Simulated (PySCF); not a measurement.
Timings for C5H5F3: BLYP and PBE0

C5H5F3 (SMILES C=C(C)C(F)=C(F)F) has 13 atoms, and is taken here as neutral and with spin multiplicity 1. An NMR calculation at the PBE0/pcSseg-1 level (161 basis functions) finished in 9.7 s in PySCF, on 1 thread of an AMD EPYC 9R45 (Zen 5). Every run below took under ten seconds.

Neighbour distances: C–F 1.33 to 1.35 Å, C–C 1.33 to 1.50 Å, C–H 1.08 to 1.09 Å. NMR calculations, computed with PySCF 2.14.0 (with in-house routines). Settings: pcSseg-1 (161 functions); density fitting. Each run used 1 thread of an AMD EPYC 9R45 (Zen 5).

Method  Mean C shielding (ppm)  Mean H shielding (ppm)  HOMO–LUMO gap (eV)  Wall time  Notes
BLYP    59.5                    28.41                   3.93                7.8 s      continuum solvent, cyclohexane
PBE0    69.0                    28.25                   5.96                9.7 s      also field gradients

No ratio is drawn from the two times, since the runs differ in settings.

Each time is the wall time of a single run on a host shared with other jobs, which makes it rough. The results hold for the settings shown, and need not be converged.
